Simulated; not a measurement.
# How long does CCSD(T) take for CH5Ga?

CH5Ga has 7 atoms, and is taken here as neutral and with spin multiplicity 1. A run at the CCSD(T)/def2-TZVPP level (149 basis functions) took 19 s, on 2 threads of an Arm Neoverse V1. Every run below took under a minute.

Neighbour distances: Ga–C 2.04 Å, C–H 1.10 Å, H–H 0.75 Å. No bond of normal length joins CH3Ga and H2, which come within 2.98 Å. Single points, run with an electronic-structure code. Hardware for each run: 2 threads of an Arm Neoverse V1.

| Method | Basis | Energy (hartree) | Correlation energy (hartree) | HOMO–LUMO gap (eV) | Wall time | Notes |
| --- | --- | --- | --- | --- | --- | --- |
| BLYP-D4 | def2-TZVPP (149 functions) | −1965.98984 | – | – | 1.6 s |  |
| PBE-D4 | def2-TZVPP (149 functions) | −1965.57954 | – | – | 1.7 s |  |
| B97M-V | def2-TZVPP (149 functions) | −1965.56130 | – | – | 8.0 s |  |
| r²SCAN-D4 | def2-TZVPP (149 functions) | −1965.88968 | – | – | 3.0 s |  |
| HF | STO-3G (28 functions) | −1941.07667 | – | – | 0.35 s |  |
| B3LYP-D4 | def2-TZVPP (149 functions) | −1966.00412 | – | – | 1.7 s |  |
| PBE0-D4 | def2-TZVPP (149 functions) | −1965.62544 | – | 4.33 | 1.8 s |  |
| ωB97M-V | def2-TZVPP (149 functions) | −1965.79136 | – | – | 6.5 s |  |
| B2PLYP | def2-TZVPP (149 functions) | −1965.52515 | – | – | 3.1 s | 10 frozen orbitals |
| MP2 | def2-QZVPP (296 functions) | −1964.71399 | −0.67912 | – | 11 s | 10 frozen orbitals |
| RPA@PBE | def2-TZVPP (149 functions) | −1964.66668 | −0.70895 | – | 2.9 s | 10 frozen orbitals |
| CCSD(T) | def2-TZVPP (149 functions) | −1964.45078 | −0.45856 | – | 19 s | 10 frozen orbitals |

With matching settings and hardware, B2PLYP/def2-TZVPP took about 1.8 times as long as PBE-D4/def2-TZVPP, RPA@PBE/def2-TZVPP about 1.8 times and CCSD(T)/def2-TZVPP about 11 times. No ratio to PBE-D4/def2-TZVPP is drawn for MP2/def2-QZVPP, since the runs differ in settings.

The CCSD(T)/def2-TZVPP run was launched with `dft run in.yaml --threads 2 --pin off --events-out ev --progress --plain --max-ram 4352MiB`.

Each time is the wall time of a single run on a host shared with other jobs, which makes it rough. The program was a development build of December 2026, and later builds may differ in speed. Unless noted, its times include a search for a lower state from other starts. The results hold for the settings shown, and need not be converged.
